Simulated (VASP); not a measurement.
# MnB6: results and run times by method

The system is a crystal of composition MnB6. A run at the r²SCAN level (7 atoms, 8×8×8 k mesh) finished in 7.3 min in VASP, with 1 MPI rank on an AMD EPYC (Zen 5). Every run below took under ten minutes.

Cell: 7 atoms, space group C2/m, edges of 3.833, 3.833 and 3.604 Å, angles of 90.4°, 90.4° and 79.2°, 7.43 Å³ per atom. Single points with forces and stress, run with VASP 6.6.1. Settings: an 8×8×8 k mesh; no spin polarisation.

| Method | Basis | Gap (eV) | Pressure (GPa) | Largest force (eV/Å) | Wall time | Hardware | Notes |
| --- | --- | --- | --- | --- | --- | --- | --- |
| PBE | PAW (B, Mn_pv), 520 eV | none | 0.0 | 0.002 | 4.6 min | 1 MPI rank, Intel Xeon Platinum 8259CL (Cascade Lake) |  |
| r²SCAN | PAW (B, Mn_pv), 550 eV | none | −2.5 | 0.096 | 7.3 min | 1 MPI rank, AMD EPYC (Zen 5) | also fields on a grid |

No cost ratio is given, since the runs differ in hardware and settings. The time of r²SCAN includes a first step with PBE, which took 1.9 min.

Each step of the r²SCAN run was launched with `mpirun -np 1 vasp_std > vasp.out`.

Times are wall-clock times, each measured once on a shared host, where other jobs can slow it. The results hold for the settings shown, and need not be converged.
